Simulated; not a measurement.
# C2H3OSi: results and run times by method

C2H3OSi has 7 atoms, and is taken here with a charge of −1 and with spin multiplicity 1. A run at the CCSD(T)/def2-TZVPPD level (213 basis functions) finished in 85 s, on 2 threads of an Arm Neoverse V1.

Neighbour distances: Si–C 1.78 Å, C–C 1.25 Å, Si–H 1.55 Å, O–H 0.96 to 1.00 Å. No bond of normal length joins C2HSi and H2O, which come within 1.86 Å. Single points, run with an electronic-structure code. Settings: def2-TZVPPD (213 functions). Each run used 2 threads of an Arm Neoverse V1.
- PBE-D4: 2.8 s; energy −442.39767 hartree
- r²SCAN-D4: 5.0 s; energy −442.60416 hartree
- B3LYP-D4: 3.9 s; energy −442.75849 hartree
- PBE0-D4: 3.8 s; energy −442.41855 hartree, HOMO–LUMO gap 3.30 eV
- ωB97M-V: 12 s; energy −442.64792 hartree
- CCSD(T) (8 frozen orbitals): 85 s; energy −441.97825 hartree, correlation energy −0.73545 hartree

On like hardware and at like settings, r²SCAN-D4 took about 1.8 times as long as PBE-D4, ωB97M-V about 4.4 times and CCSD(T) about 31 times.

The CCSD(T) run was launched with `dft run in.yaml --threads 2 --pin off --events-out ev --progress --plain --max-ram 4352MiB`.

Times are wall-clock times, each measured once on a shared host, where other jobs can slow it. The times of the program are those of a development build of December 2026. Unless noted, its times include a search for a lower state from other starts. Results belong to these settings; their convergence is not shown here.
